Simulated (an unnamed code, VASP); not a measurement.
# How long does r²SCAN take for K2LiBr3?

The system is a crystal of composition K2LiBr3. A relaxation of cell and atoms at the r²SCAN+rVV10 level (6 atoms, 6×6×2 k mesh) needed 41 s in the unnamed code, on 2 threads of an AMD EPYC 7R13 (Zen 3).

Starting cell: 6 atoms, space group P-3m1, edges of 4.315, 4.315 and 10.980 Å, angles of 90°, 90° and 120°, 29.50 Å³ per atom. Relaxation of cell and atoms, computed with the unnamed code. Further output: fields on a grid. Settings: plane waves to 500 eV with PAW; a 6×6×2 k mesh; no spin polarisation. r²SCAN+rVV10 took 41 s on 2 threads of an AMD EPYC 7R13 (Zen 3). Result: relaxed volume 29.62 Å³/atom, gap 5.03 eV.

The cell is the same as at the start above. Single point with forces, stress and fields on a grid, computed with VASP 6.6.1. Settings: plane waves to 520 eV with PAW (Br, K_sv, Li_sv); a 6×6×2 k mesh; no spin polarisation; PBEsol. Result: gap 4.28 eV, largest force 0.009 eV/Å.

The r²SCAN+rVV10 run was launched with `dft run input.yaml --threads 2 --pin off --max-ram 29491MiB --backend cpu --events-out ev --progress --plain --runs-dir out`.

Times are wall-clock times, each measured once on a shared host, where other jobs can slow it. The times of the unnamed code are those of a development build of December 2026. Gaps are read on the k mesh, which can miss the band edges. The results hold for the settings shown, and need not be converged.
